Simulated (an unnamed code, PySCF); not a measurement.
The cost of calculations on C5H8OSi

C5H8OSi (SMILES COC1=C[SiH2]C=C1) has 15 atoms, and is taken here as neutral and with spin multiplicity 1. A run at the CCSD(T)/def2-SVP level (142 basis functions) finished in 49 s in the unnamed code, on 2 threads of an Arm Neoverse V2.

Neighbour distances include: Si–C 1.86 to 1.89 Å, C–O 1.35 to 1.41 Å, C–C 1.35 to 1.49 Å, Si–H 1.49 Å. Single points, run with the unnamed code. Each run used 2 threads of an Arm Neoverse V2.

Method   Basis                       Energy (hartree)  Correlation energy (hartree)  Wall time  Notes
MP2      def2-TZVPP (340 functions)  −559.02011        −1.15690                      19 s       11 frozen orbitals
CCSD(T)  def2-SVP (142 functions)    −558.49452        −1.03890                      49 s       11 frozen orbitals

No cost ratio is given, since the runs differ in settings.

Another geometry was used too. Neighbour distances include: Si–C 1.86 to 1.88 Å, C–O 1.34 to 1.40 Å, C–C 1.35 to 1.48 Å, Si–H 1.50 Å. NMR calculation, computed with PySCF 2.14.0 (with in-house routines). Settings: pcSseg-1 (166 functions); density fitting; B3LYP. Result: mean C shielding 57.2 ppm, mean H shielding 26.73 ppm, HOMO–LUMO gap 4.82 eV.

Another geometry was used too. Neighbour distances include: Si–C 1.87 to 1.89 Å, C–O 1.36 to 1.41 Å, C–C 1.33 to 1.47 Å, Si–H 1.46 Å. Single point, run with the unnamed code. Settings: def2-SVP (142 functions); no search from other starts. r²SCAN-D4 took 3.6 s on 2 threads of an Arm Neoverse V2. Result: energy −559.54199 hartree, HOMO–LUMO gap 3.54 eV.

The CCSD(T)/def2-SVP run was launched with:
    dft run input.yaml --threads 2 --pin off --max-ram 5220MiB --events-out events.jsonl --progress --plain --runs-dir runs

Times are wall-clock times, each measured once on a shared host, where other jobs can slow it. The times of the unnamed code are those of a development build of December 2026. Unless noted, its times include a search for a lower state from other starts. The results hold for the settings shown, and need not be converged.
